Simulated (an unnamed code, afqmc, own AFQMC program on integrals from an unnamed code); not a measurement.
# CH6Si: results and run times by method

CH6Si has 8 atoms, and is taken here as neutral and with spin multiplicity 3, which need not be its ground state. A run at the CCSD(T)/def2-QZVPP level (307 basis functions) took 15 s in the unnamed code, on one NVIDIA H100 GPU and 1 thread of an AMD EPYC 7R13 (Zen 3).

Neighbour distances: Si–H 1.48 Å, C–H 1.08 Å. No bond of normal length joins SiH4 and CH2, which come within 1.45 Å. The geometry need not be a minimum. Single points, computed with the unnamed code.

| Method | Basis | Energy (hartree) | Correlation energy (hartree) | Wall time | Hardware | Notes |
| --- | --- | --- | --- | --- | --- | --- |
| PBE | cc-pVDZ (62 functions) | −330.79192 | – | 1.2 s | 1 thread, AMD EPYC 7R13 (Zen 3) | unrestricted |
| r²SCAN | cc-pVDZ (62 functions) | −330.96280 | – | 2.2 s | 1 thread, AMD EPYC 7R13 (Zen 3) | unrestricted |
| HF | cc-pVDZ (62 functions) | −330.13216 | – | 0.43 s | 1 thread, AMD EPYC 7R13 (Zen 3) | unrestricted |
| B3LYP | cc-pVDZ (62 functions) | −331.04180 | – | 1.4 s | 1 thread, AMD EPYC 7R13 (Zen 3) | unrestricted |
| PBE0 | cc-pVDZ (62 functions) | −330.83641 | – | 1.4 s | 1 thread, AMD EPYC 7R13 (Zen 3) | unrestricted |
| ωB97M-V | cc-pVDZ (62 functions) | −330.93732 | – | 4.8 s | 1 thread, AMD EPYC 7R13 (Zen 3) | unrestricted |
| B2PLYP | cc-pVDZ (62 functions) | −330.82580 | – | 1.7 s | 1 thread, AMD EPYC 7R13 (Zen 3) | 6 frozen orbitals; unrestricted |
| RPA@PBE | cc-pVDZ (62 functions) | −330.57541 | −0.46790 | 1.5 s | 1 thread, AMD EPYC 7R13 (Zen 3) | 6 frozen orbitals; unrestricted |
| SC-NEVPT2(10,10) | cc-pVDZ (62 functions) | −330.36065 | – | 11 s | 1 × NVIDIA H100 + 2 threads, AMD EPYC 7R13 (Zen 3) | frozen core; restricted open-shell |
| CCSD(T) | cc-pVDZ (62 functions) | −330.41436 | −0.28220 | 1.8 s | 1 thread, AMD EPYC 7R13 (Zen 3) | 6 frozen orbitals; unrestricted |
| CCSD(T) | def2-QZVPP (307 functions) | −330.52495 | −0.35401 | 15 s | 1 × NVIDIA H100 + 1 thread, AMD EPYC 7R13 (Zen 3) | 6 frozen orbitals; unrestricted |
| CCSDT(Q) | cc-pVDZ (62 functions) | −330.41578 | −0.28362 | 11 s | 1 × NVIDIA H100 + 1 thread, AMD EPYC 7R13 (Zen 3) | 6 frozen orbitals; unrestricted |

No ratio to PBE/cc-pVDZ is drawn for the higher levels, because of different hardware or settings or searches for a lower state. CCSDT(Q)/cc-pVDZ lies 1.42 millihartree below CCSD(T)/cc-pVDZ.

The geometry is the same as above. Single point, computed with afqmc (an in-house AFQMC program). Settings: cc-pVDZ (62 functions); unrestricted; 14 correlated electrons; integrals made beforehand. AFQMC/HF (phaseless, with the HF trial state; statistical error 0.87 millihartree) result: energy −330.41728 hartree.

The CCSD(T)/def2-QZVPP run was launched with `dft run in.yaml --threads 1 --pin off --events-out ev --progress --plain --max-ram 16896MiB --backend cuda --devices 0, --max-vram 18GiB`.

Each time is the wall time of a single run on a shared host, where other jobs can slow it. Other jobs may have used the GPU too. The unnamed code was a development build of December 2026, and later builds may differ in speed. Unless noted, its times include a search for a lower state from other starts. Results belong to these settings; their convergence is not shown here.
